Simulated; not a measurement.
# How long does CCSD(T) take for In2PF3?

In2PF3 has 6 atoms, and is taken here as neutral and with spin multiplicity 1. A run at the CCSD(T)/def2-SVP level (112 basis functions) needed 14 s, on 4 threads of an Arm Neoverse V2, building on an earlier run.

Neighbour distances: In–In 3.09 Å, In–P 2.41 Å, In–F 1.94 to 2.16 Å. Single points, computed with an electronic-structure code. Settings: no search from other starts. Each run used 4 threads of an Arm Neoverse V2.

| Method | Basis | Energy (hartree) | Correlation energy (hartree) | HOMO–LUMO gap (eV) | Dipole (D) | Wall time | Notes |
| --- | --- | --- | --- | --- | --- | --- | --- |
| LDA | def2-TZVP (230 functions) | −1017.67930 | – | 2.25 | – | 1.4 s | core potential; started from an earlier run |
| PBE-D4 | def2-TZVP (230 functions) | −1021.02965 | – | 2.34 | – | 2.6 s | core potential; started from an earlier run |
| r²SCAN-D4 | def2-TZVP (230 functions) | −1021.44872 | – | 2.72 | 2.47 | 6.5 s | core potential; started from an earlier run; also forces |
| HF | STO-3G (78 functions) | −11996.84639 | – | 9.94 | – | 0.75 s |  |
| HSE06-D4 | def2-TZVP (230 functions) | −1021.01563 | – | 3.34 | – | 4.4 s | core potential; started from an earlier run |
| PBE0-D4 | def2-TZVP (230 functions) | −1021.03643 | – | 4.10 | – | 5.0 s | core potential; started from an earlier run |
| ωB97X-V | def2-TZVP (230 functions) | −1021.23907 | – | 8.12 | – | 9.0 s | core potential; started from an earlier run |
| MP2 | def2-TZVP (230 functions) | −1019.20441 | −1.45379 | – | – | 4.1 s | 16 frozen orbitals; core potential; started from an earlier run |
| RPA@PBE | def2-TZVP (230 functions) | −1019.75240 | −2.11465 | – | – | 8.0 s | 16 frozen orbitals; core potential; started from an earlier run |
| CCSD(T) | def2-SVP (112 functions) | −1018.11046 | −0.87727 | – | – | 14 s | 16 frozen orbitals; core potential; started from an earlier run |

No ratio to PBE-D4/def2-TZVP is drawn for the higher levels, because of different settings or a start from an earlier run.

The CCSD(T)/def2-SVP run was launched with `dft run in.yaml --threads 4 --pin off --events-out ev --progress --plain --max-ram 4787MiB`.

Each time is the wall time of a single run on a shared host, where other jobs can slow it. The times of the program are those of a development build of December 2026. Results belong to these settings; their convergence is not shown here.
